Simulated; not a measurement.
# C56H32N6 at 3 levels of theory: results, times and hardware

C56H32N6 has 94 atoms, and is taken here with a charge of +1 and with spin multiplicity 2. A run at the B3LYP-D4/def2-SVP level (1028 basis functions) needed 27 s, on one NVIDIA H100 GPU and 11 threads of an AMD EPYC 7R13 (Zen 3), building on an earlier run.

Neighbour distances: C–N 1.17 to 1.41 Å, C–C 1.40 to 1.45 Å, C–H 1.10 Å. Single points, computed with an electronic-structure code. Settings: def2-SVP (1028 functions); unrestricted; no search from other starts; density fitting. Each run used one NVIDIA H100 GPU and 11 threads of an AMD EPYC 7R13 (Zen 3).
- PBE-D4 (started from an earlier run): 25 s; energy −2476.95564 hartree
- B3LYP-D4 (started from an earlier run): 27 s; energy −2480.05603 hartree
- PBE0-D4: 34 s; energy −2477.08790 hartree

No ratio to PBE-D4 is drawn for B3LYP-D4 or PBE0-D4, because of different settings or a start from an earlier run.

The B3LYP-D4 run was launched with `dft run in.yaml --threads 11 --pin off --events-out ev --progress --plain --max-ram 174080MiB --backend cuda --devices 0, --max-vram 75GiB`.

Times are wall-clock times, each measured once on a shared host, where other jobs can slow it. The program was a development build of December 2026, and later builds may differ in speed. Results belong to these settings; their convergence is not shown here.
